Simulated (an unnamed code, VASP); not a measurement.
# RuCl2 at 3 levels of theory: results, times and hardware

The system is a slab of composition RuCl2. A run at the HSE06 level (3 atoms, 6×6×1 k mesh) took 18 s in the unnamed code, on one NVIDIA H100 GPU and 2 threads of an AMD EPYC 7R13 (Zen 3).

Cell: 3 atoms, edges of 3.343, 3.343 and 30.152 Å, angles of 90°, 90° and 120°. Single points with forces and stress, run with the unnamed code. Settings: no spin polarisation.

| Method | Basis | k mesh | Gap (eV) | Largest force (eV/Å) | Wall time | Hardware | Notes |
| --- | --- | --- | --- | --- | --- | --- | --- |
| PBE | PAW, 420 eV | 12×12×1 | none | 0.136 | 7.8 s | 2 threads, AMD EPYC 7R13 (Zen 3) | also bands on a path |
| r²SCAN | PAW, 500 eV | 12×12×1 | none | 0.001 | 12 s | 2 threads, AMD EPYC 7R13 (Zen 3) | also bands on a path |
| HSE06 | PAW, 420 eV | 6×6×1 | 0.37 | 0.023 | 18 s | 1 × NVIDIA H100 + 2 threads, AMD EPYC 7R13 (Zen 3) |  |

No ratio to PBE is drawn for r²SCAN or HSE06, since the runs differ in hardware or settings.

Another structure of this composition, at the start: 3 atoms, edges of 3.344, 3.344 and 30.152 Å, angles of 90°, 90° and 120°. Relaxation of the atoms and part of the cell, computed with the unnamed code. Settings: plane waves to 500 eV with PAW; a 12×12×1 k mesh; no spin polarisation. r²SCAN took 6.7 s on one NVIDIA H100 GPU and 2 threads of an AMD EPYC 7R13 (Zen 3). Result: no gap.

Another structure of this composition: 3 atoms, edges of 3.569, 3.569 and 29.711 Å, angles of 90°, 90° and 120°. Single points with forces and stress, run with VASP 6.6.1. Settings: no spin polarisation.

| Method | Basis | k mesh | Gap (eV) | Largest force (eV/Å) |
| --- | --- | --- | --- | --- |
| PBE | PAW (Cl, Ru_pv), 400 eV | 12×12×1 | 1.23 | 0.113 |
| r²SCAN | PAW (Cl, Ru_pv), 440 eV | 12×12×1 | 1.71 | 0.027 |
| HSE06 | PAW (Cl, Ru_pv), 400 eV | 6×6×1 | 3.15 | 0.083 |

The starting cell is the same as just above. Relaxation of the atoms and part of the cell, run with the unnamed code. Settings: plane waves to 420 eV with PAW; a 6×6×1 k mesh; no spin polarisation. HSE06 took 4.5 min on 4 threads of an Arm Neoverse N1. Result: gap 3.15 eV.

The HSE06 (unnamed code, relaxation) run was launched with `dft run input.yaml --threads 4 --pin off --max-ram 5529MiB --backend cpu --events-out ev --progress --plain --runs-dir out`.

Each time is the wall time of a single run on a host shared with other jobs, which makes it rough. Other jobs may have used the GPU too. The unnamed code was a development build of December 2026, and later builds may differ in speed. Gaps lie between the cell's highest filled and lowest empty level on the k mesh. The results hold for the settings shown, and need not be converged.
